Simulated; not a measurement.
How long does CCSD(T) take for C4H7F3?

C4H7F3 (SMILES CC(F)CC(F)F) has 14 atoms, and is taken here as neutral and with spin multiplicity 1. A run at the CCSD(T)/def2-SVP level (133 basis functions) finished in 26 s, on 4 threads of an Arm Neoverse V2. Every run below took under a minute.

Neighbour distances: C–F 1.36 to 1.40 Å, C–C 1.50 to 1.51 Å, C–H 1.09 Å. Single points, run with an electronic-structure code. Each one ran with 4 threads of an Arm Neoverse V2.

Method     Basis                       Energy (hartree)  Correlation energy (hartree)  HOMO–LUMO gap (eV)  Dipole (D)  Wall time  Notes
LDA        def2-TZVPP (315 functions)  −453.00740        –                             8.03                –           1.8 s
BLYP-D4    def2-TZVPP (315 functions)  −456.28247        –                             7.99                –           2.9 s
B97M-V     def2-TZVPP (315 functions)  −456.26791        –                             8.78                –           13 s
r²SCAN-D4  def2-TZVPP (315 functions)  −456.15660        –                             9.17                2.21        7.0 s      also forces
BHLYP-D4   def2-TZVPP (315 functions)  −456.17419        –                             12.80               –           4.8 s
HSE06-D4   def2-TZVPP (315 functions)  −455.88287        –                             9.79                –           4.9 s
PBE0-D4    def2-TZVPP (315 functions)  −455.90487        –                             10.57               –           4.5 s
B2PLYP     def2-TZVPP (315 functions)  −456.06670        –                             –                   –           9.0 s      7 frozen orbitals
MP2        def2-TZVPP (315 functions)  −455.49232        −1.42487                      –                   –           6.0 s      7 frozen orbitals
RPA@PBE    def2-TZVPP (315 functions)  −456.22317        −2.23592                      –                   –           10 s       7 frozen orbitals
CCSD(T)    def2-SVP (133 functions)    −454.70737        −1.18781                      –                   –           26 s       7 frozen orbitals

At the same numerical settings on the same kind of machine, B2PLYP/def2-TZVPP took about 5.0 times as long as LDA/def2-TZVPP, MP2/def2-TZVPP about 3.3 times and RPA@PBE/def2-TZVPP about 5.6 times. No ratio to LDA/def2-TZVPP is drawn for r²SCAN-D4/def2-TZVPP or CCSD(T)/def2-SVP, since the runs differ in settings.

The CCSD(T)/def2-SVP run was launched with:
    dft run in.yaml --threads 4 --pin off --events-out ev --progress --plain --max-ram 11315MiB

Each time is the wall time of a single run on a host shared with other jobs, which makes it rough. The program was a development build of December 2026, and later builds may differ in speed. Unless noted, its times include a search for a lower state from other starts. Results belong to these settings; their convergence is not shown here.
